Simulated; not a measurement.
# Timings for K7Ta8CoO24: PBE and HSE06

The system is a supercell of composition K7Ta8CoO24. A run at the HSE06 level (40 atoms, 1×1×1 shifted k mesh) took 2.4 min, on 7 threads of an Arm Neoverse V2.

Starting cell: 40 atoms, edges of 8.049 Å, angles of 90°, 13.04 Å³ per atom. Relaxation of the atoms, computed with an electronic-structure code. Further output: populations and fields on a grid. Settings: plane waves to 420 eV with PAW; a 2×2×2 shifted k mesh; spin-polarised. PBE took 23 s on 4 threads of an Arm Neoverse V2. Result: gap 0.03 eV, net moment 2.00 μB.

Another structure of this composition: 40 atoms, edges of 7.971 Å, angles of 90°, 12.66 Å³ per atom. Single point with forces, populations and analysis of states, computed with an electronic-structure code. Settings: plane waves to 420 eV with PAW; a 1×1×1 shifted k mesh; no spin polarisation; symmetry off. HSE06 took 2.4 min on 7 threads of an Arm Neoverse V2. Result: gap 2.14 eV, largest force 1.223 eV/Å.

The forces show that the atoms are well away from equilibrium.

The HSE06 run was launched with `dft run in.yaml --threads 7 --pin off --max-ram 13300MiB --runs-dir r --events-out ev --progress --plain`.

Each time is the wall time of a single run on a shared host, where other jobs can slow it. The program was a development build of December 2026, and later builds may differ in speed. With spin, its times can include a search for a lower state. Gaps lie between the cell's highest filled and lowest empty level on the k mesh. The 1×1×1 mesh is coarse, and a denser one would cost more. The results hold for the settings shown, and need not be converged.
